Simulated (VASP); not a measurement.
# The cost of calculations on FeCo2Al3

The system is a crystal of composition FeCo2Al3. A run at the r²SCAN level (6 atoms, 14×14×6 k mesh) needed 33 min in VASP, with 1 MPI rank on an Intel Xeon (Emerald Rapids).

Cell: 6 atoms, space group P4/mmm, edges of 2.856, 2.856 and 8.587 Å, angles of 90°, 11.67 Å³ per atom. Single points with forces, stress and populations, computed with VASP 6.6.1. Settings: plane waves to 520 eV with PAW (Al, Co, Fe); a 14×14×6 k mesh; spin-polarised.
- PBE: 8.1 min with 1 MPI rank on an Intel Xeon; no gap, pressure 0.0 GPa, largest force 0.001 eV/Å, net moment 0.36 μB
- PBEsol: 12 min with 1 MPI rank on an AMD EPYC (Zen 5); no gap, pressure −5.4 GPa, largest force 0.020 eV/Å, net moment 0.39 μB
- r²SCAN: 33 min with 1 MPI rank on an Intel Xeon (Emerald Rapids); no gap, pressure −5.4 GPa, largest force 0.069 eV/Å, net moment 0.33 μB

No ratio to PBE is drawn for r²SCAN, since the runs differ in hardware and settings. The time of r²SCAN includes a first step with PBE, which took 6.5 min.

Each step of the r²SCAN run was launched with `mpirun -np 1 vasp_std > vasp.out`.

Each time is the wall time of a single run on a shared host, where other jobs can slow it. Results belong to these settings; their convergence is not shown here.
